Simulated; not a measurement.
# Timings for C2H6AlFO: PBE and PBE0

C2H6AlFO (SMILES OC(F)[CH2][AlH2]) has 11 atoms, and is taken here as neutral and with spin multiplicity 1. A geometry optimisation at the PBE0-D4/def2-SVP level (104 basis functions) finished in 38 s, on 2 threads of an AMD EPYC 9R45 (Zen 5). Every run below took under a minute.

Neighbour distances at the start include: Al–C 2.02 Å, C–F 1.36 Å, C–O 1.42 Å, C–C 1.46 Å. Geometry optimisations, computed with an electronic-structure code. Settings: def2-SVP (104 functions).

| Method | Energy (hartree) | Dipole (D) | Wall time | Hardware |
| --- | --- | --- | --- | --- |
| PBE-D4 | −496.66881 | 2.81 | 32 s | 4 threads, Arm Neoverse V1 |
| PBE0-D4 | −496.70419 | 2.85 | 38 s | 2 threads, AMD EPYC 9R45 (Zen 5) |

No cost ratio is given, since the runs differ in hardware and settings.

The PBE0-D4 run was launched with `dft run input.yaml --threads 2 --pin off --max-ram 3072MiB --backend cpu --events-out ev --progress --plain --runs-dir out`.

Times are wall-clock times, each measured once on a shared host, where other jobs can slow it. The program was a development build of December 2026, and later builds may differ in speed. Unless noted, its times include a search for a lower state from other starts. Results belong to these settings; their convergence is not shown here.
